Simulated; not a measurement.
# What HF and r²SCAN cost for C3H6Al

C3H6Al has 10 atoms, and is taken here as neutral and with spin multiplicity 2. A run at the r²SCAN-D4/def2-SVP level (90 basis functions) finished in 2.8 s, on 2 threads of an Arm Neoverse V1.

Neighbour distances: Al–C 2.07 to 2.08 Å, C–C 1.46 to 1.50 Å, Al–H 1.54 to 1.55 Å, C–H 1.08 to 1.09 Å. Single points, run with an electronic-structure code. Settings: unrestricted. Each run used 2 threads of an Arm Neoverse V1.
- r²SCAN-D4 (def2-SVP, 90 functions; no search from other starts): 2.8 s; energy −359.96510 hartree
- HF (STO-3G, 30 functions): 0.20 s; energy −354.57132 hartree

No cost ratio is given, since the runs differ in settings.

The r²SCAN-D4/def2-SVP run was launched with `dft run input.yaml --threads 2 --pin off --max-ram 4350MiB --events-out events.jsonl --progress --plain --runs-dir runs`.

Times are wall-clock times, each measured once on a shared host, where other jobs can slow it. The program was a development build of December 2026, and later builds may differ in speed. Unless noted, its times include a search for a lower state from other starts. Results belong to these settings; their convergence is not shown here.
